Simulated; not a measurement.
Timings for CH4FOSi: HF and r²SCAN

CH4FOSi has 8 atoms, and is taken here with a charge of −1 and with spin multiplicity 1. A run at the r²SCAN-D4/def2-SVPD level (122 basis functions) took 3.6 s, on 2 threads of an Intel Xeon at 2.5 GHz (Skylake/Cascade Lake). Every run below took under ten seconds.

Neighbour distances include: Si–C 1.78 Å, C–O 1.31 Å, Si–H 1.46 Å, O–H 1.20 Å. No bond of normal length joins CH4OSi and F, which come within 1.18 Å. Single points, run with an electronic-structure code. Each run used 2 threads of an Intel Xeon at 2.5 GHz (Skylake/Cascade Lake).

Method     Basis                      Energy (hartree)  Wall time  Notes
r²SCAN-D4  def2-SVPD (122 functions)  −504.71526        3.6 s      no search from other starts
HF         STO-3G (28 functions)      −496.89568        0.48 s

No cost ratio is given, since the runs differ in settings.

The r²SCAN-D4/def2-SVPD run was launched with:
    dft run input.yaml --threads 2 --pin off --max-ram 4350MiB --events-out events.jsonl --progress --plain --runs-dir runs

Times are wall-clock times, each measured once on a shared host, where other jobs can slow it. The program was a development build of December 2026, and later builds may differ in speed. Unless noted, its times include a search for a lower state from other starts. The results hold for the settings shown, and need not be converged.
